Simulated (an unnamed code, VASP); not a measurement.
# What PBEsol and HSE06 cost for Ga4P3N

The system is a periodic cell of composition Ga4P3N. A run at the HSE06 level (64 atoms, 1×1×1 shifted k mesh) took 16 min in VASP, with 4 MPI ranks on an Intel Xeon 6975P-C (Granite Rapids).

Cell: 64 atoms, space group P1, edges of 10.403 Å, angles of 90°, 17.59 Å³ per atom. Single points with forces and stress, run with VASP 6.6.1. Settings: a 1×1×1 shifted k mesh; no spin polarisation; symmetry off.
- PBEsol (plane waves to 700 eV with PAW (Ga_d, N, P)): 17 min with 1 MPI rank on an Intel Xeon 6975P-C (Granite Rapids); gap 1.23 eV, pressure −0.1 GPa, largest force 0.022 eV/Å
- HSE06 (plane waves to 520 eV with PAW (Ga_d, N, P); PRECFOCK = Fast): 16 min with 4 MPI ranks on an Intel Xeon 6975P-C (Granite Rapids); gap 2.15 eV, pressure 0.9 GPa, largest force 0.050 eV/Å

No cost ratio is given, since the runs differ in hardware and settings. The time of HSE06 includes a first step with PBE, which took 2.3 min. A busy host probably lengthened the run of PBEsol.

The cell is the same as above. Single point with forces, populations and analysis of states, computed with the unnamed code. Settings: plane waves to 420 eV with PAW; a 1×1×1 shifted k mesh; no spin polarisation; symmetry off. HSE06 result: gap 2.14 eV, largest force 0.064 eV/Å.

Each step of the HSE06 (VASP) run was launched with `mpirun -np 4 vasp_std > vasp.out`.

Each time is the wall time of a single run on a shared host, where other jobs can slow it. Gaps are read on the k mesh, which can miss the band edges. The results hold for the settings shown, and need not be converged.
